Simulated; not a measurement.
# What r²SCAN and B3LYP cost for AlNH4OF2

AlNH4OF2 has 9 atoms, and is taken here as neutral and with spin multiplicity 1. A geometry optimisation at the B3LYP-D4/6-31G* level (87 basis functions) finished in 21 s, on 2 threads of an Intel Xeon Platinum 8488C (Sapphire Rapids). Every run below took under a minute.

Neighbour distances at the start: Al–F 1.65 Å, Al–N 1.87 Å, O–H 0.97 Å, N–H 1.01 Å. No bond of normal length joins AlNH2F2 and H2O, which come within 2.32 Å. Geometry optimisation, computed with an electronic-structure code. Settings: 6-31G* (87 functions). B3LYP-D4 took 21 s on 2 threads of an Intel Xeon Platinum 8488C (Sapphire Rapids). Result: energy −574.71574 hartree, dipole 4.15 D.

Neighbour distances at the start: Al–F 1.65 Å, Al–N 1.86 Å, O–H 0.97 to 0.99 Å, N–H 1.02 Å. No bond of normal length joins AlNH2F2 and H2O, which come within 2.26 Å. Geometry optimisation, computed with an electronic-structure code. Settings: def2-SVP (94 functions). r²SCAN-D4 took 13 s on 4 threads of an Arm Neoverse V2. Result: energy −574.21148 hartree, dipole 4.24 D.

The B3LYP-D4/6-31G* run was launched with `dft run input.yaml --threads 2 --pin off --max-ram 3072MiB --backend cpu --events-out ev --progress --plain --runs-dir out`.

Times are wall-clock times, each measured once on a host shared with other jobs, which makes it rough. The program was a development build of December 2026, and later builds may differ in speed. Unless noted, its times include a search for a lower state from other starts. The results hold for the settings shown, and need not be converged.
